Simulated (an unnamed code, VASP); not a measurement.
# What PBE and HSE06 cost for PbTeS

The system is a slab of composition PbTeS. A run at the HSE06 level (3 atoms, 6×6×1 k mesh) needed 48 s in the unnamed code, on 4 threads of an AMD EPYC 9R45 (Zen 5).

Cell: 3 atoms, edges of 3.836, 3.836 and 31.875 Å, angles of 90°, 90° and 120°. Single points with forces and stress, computed with the unnamed code. Settings: no spin polarisation. Each one ran with 4 threads of an AMD EPYC 9R45 (Zen 5).

| Method | Basis | k mesh | Gap (eV) | Largest force (eV/Å) | Wall time | Notes |
| --- | --- | --- | --- | --- | --- | --- |
| PBE | PAW, 420 eV | 12×12×1 | none | 0.221 | 3.7 s | also bands on a path |
| r²SCAN | PAW, 500 eV | 12×12×1 | none | 0.001 | 5.9 s | also bands on a path and fields on a grid |
| HSE06 | PAW, 420 eV | 6×6×1 | none | 0.211 | 48 s | also fields on a grid |

No ratio to PBE is drawn for r²SCAN or HSE06, since the runs differ in settings.

The cell is the same as above. Single points with forces and stress, computed with VASP 6.6.1. Settings: no spin polarisation.

| Method | Basis | k mesh | Gap (eV) | Largest force (eV/Å) | Notes |
| --- | --- | --- | --- | --- | --- |
| PBE | PAW (Pb_d, S, Te), 520 eV | 12×12×1 | none | 0.217 |  |
| r²SCAN | PAW (Pb_d, S, Te), 520 eV | 12×12×1 | none | 0.006 |  |
| HSE06 | PAW (Pb_d, S, Te), 400 eV | 6×6×1 | none | 0.219 | also fields on a grid |

Another structure of this composition, at the start: 3 atoms, edges of 3.736, 3.736 and 30.841 Å, angles of 90°, 90° and 120°. Relaxation of the atoms and part of the cell, computed with the unnamed code. Settings: plane waves to 500 eV with PAW; a 12×12×1 k mesh; no spin polarisation. r²SCAN took 90 s on 4 threads of an Intel Xeon Platinum 8259CL (Cascade Lake). Result: no gap.

The HSE06 (unnamed code) run was launched with `dft run input.yaml --threads 4 --pin off --max-ram 5529MiB --backend cpu --events-out ev --progress --plain --runs-dir out`.

Each time is the wall time of a single run on a host shared with other jobs, which makes it rough. The unnamed code was a development build of December 2026, and later builds may differ in speed. Results belong to these settings; their convergence is not shown here.
